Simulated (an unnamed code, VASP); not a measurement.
# Ga: results and run times by method

The system is a crystal of composition Ga.

Starting cell: 1 atom, space group Fm-3m, edges of 3.055 Å, angles of 60°, 20.16 Å³ per atom. Relaxations of cell and atoms, computed with VASP 6.6.1. Settings: no spin polarisation.

| Method | Basis | k mesh | Relaxed volume (Å³/atom) | Gap (eV) | Wall time | Hardware |
| --- | --- | --- | --- | --- | --- | --- |
| PBE | PAW (Ga_d), 600 eV | 16×16×16 | 18.94 | none | 38 s | 1 MPI rank, Intel Xeon Platinum 8259CL (Cascade Lake) |
| PBEsol | PAW (Ga_d), 500 eV | 6×6×6 | 17.28 | none | 17 s | 1 MPI rank, Intel Xeon Platinum 8259CL (Cascade Lake) |
| r²SCAN | PAW (Ga_d), 600 eV | 6×6×6 | 17.36 | none | 44 s | 1 MPI rank, Intel Xeon Platinum 8488C (Sapphire Rapids) |

No ratio to PBE is drawn for r²SCAN, since the runs differ in hardware and settings. The time of r²SCAN includes a first step with PBE, which took 2.8 s.

Another cell: 1 atom, space group Fm-3m, edges of 3.064 Å, angles of 60°, 20.34 Å³ per atom. Single point with forces, stress, DOS, Bader charges, populations and fields on a grid, computed with the unnamed code. Settings: plane waves to 420 eV with PAW; a 4×4×4 k mesh; no spin polarisation. HSE06 result: no gap, pressure 1.1 GPa.

The HSE06 run was launched with `dft run input.yaml --threads 2 --pin off --max-ram 5120MiB --backend cpu --events-out ev --progress --plain --runs-dir out`.

Times are wall-clock times, each measured once on a shared host, where other jobs can slow it. The 4×4×4 mesh is coarse, and a denser one would cost more. The results hold for the settings shown, and need not be converged.
